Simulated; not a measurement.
# Timings for Li3TaCd2N: PBE and r²SCAN

The system is a crystal of composition Li3TaCd2N. A run at the r²SCAN level (14 atoms, 10×10×2 k mesh) took 48 s, on 1 thread of an Intel Xeon 6975P-C (Granite Rapids). Every run below took under a minute.

Cell: 14 atoms, space group P4/nmm, edges of 3.096, 3.096 and 23.098 Å, angles of 90°, 15.81 Å³ per atom. Single points with forces and stress, computed with an electronic-structure code. Settings: no spin polarisation. Each run used 1 thread of an Intel Xeon 6975P-C (Granite Rapids).
- PBE (plane waves to 420 eV with PAW; 8×8×1 mesh): 9.0 s; no gap, pressure 0.0 GPa, largest force 0.165 eV/Å
- r²SCAN (plane waves to 500 eV with PAW; 10×10×2 mesh): 48 s; no gap, pressure −1.6 GPa, largest force 0.194 eV/Å

No ratio is drawn from the two times, since the runs differ in settings.

The r²SCAN run was launched with `dft run input.yaml --threads 1 --pin off --max-ram 2560MiB --backend cpu --events-out ev --progress --plain --runs-dir out`.

Times are wall-clock times, each measured once on a host shared with other jobs, which makes it rough. The times of the program are those of a development build of December 2026. Results belong to these settings; their convergence is not shown here.
